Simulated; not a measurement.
# What PBE and r²SCAN cost for Sr5ZnPb3O12

The system is a periodic cell of composition Sr5ZnPb3O12. A run at the r²SCAN level (21 atoms, 3×3×6 k mesh) needed 3.0 min, on 1 thread of an Arm Neoverse V2.

Cell: 21 atoms, space group P31m, edges of 10.323, 10.323 and 3.588 Å, angles of 90°, 90° and 120°, 15.77 Å³ per atom. Single points with forces, stress, populations, fields on a grid and field gradients, computed with an electronic-structure code. Settings: a 3×3×6 k mesh; no spin polarisation. Hardware for each run: 1 thread of an Arm Neoverse V2.
- PBE (plane waves to 420 eV with PAW): 88 s; gap 1.20 eV, pressure −0.5 GPa, largest force 0.197 eV/Å
- r²SCAN (plane waves to 500 eV with PAW): 3.0 min; gap 1.55 eV, pressure −4.3 GPa, largest force 0.350 eV/Å

No ratio is drawn from the two times, since the runs differ in settings.

The r²SCAN run was launched with `dft run input.yaml --threads 1 --pin off --max-ram 2560MiB --backend cpu --events-out ev --progress --plain --runs-dir out`.

Times are wall-clock times, each measured once on a shared host, where other jobs can slow it. The times of the program are those of a development build of December 2026. Gaps are read on the k mesh, which can miss the band edges. Results belong to these settings; their convergence is not shown here.
